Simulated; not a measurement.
# What PBE and PBE0 cost for Se4

Se4 has 4 atoms, and is taken here with a charge of −1 and with spin multiplicity 2. A run at the PBE0-D4/def2-TZVPD level (228 basis functions) finished in 29 s, on 4 threads of an Arm Neoverse V1, building on an earlier run. Every run below took under a minute.

Neighbour distances: Se–Se 2.36 to 2.39 Å. Single points, run with an electronic-structure code. Settings: def2-TZVPD (228 functions); unrestricted; no search from other starts; started from an earlier run. Each run used 4 threads of an Arm Neoverse V1.
- PBE-D4: 9.0 s; energy −9604.93507 hartree
- r²SCAN-D4: 19 s; energy −9606.30965 hartree
- PBE0-D4: 29 s; energy −9605.21447 hartree

No ratio to PBE-D4 is drawn for r²SCAN-D4 or PBE0-D4, because of a start from an earlier run.

The PBE0-D4 run was launched with `dft run in.yaml --threads 4 --pin off --events-out ev --progress --plain --max-ram 3916MiB`.

Times are wall-clock times, each measured once on a shared host, where other jobs can slow it. The times of the program are those of a development build of December 2026. The results hold for the settings shown, and need not be converged.
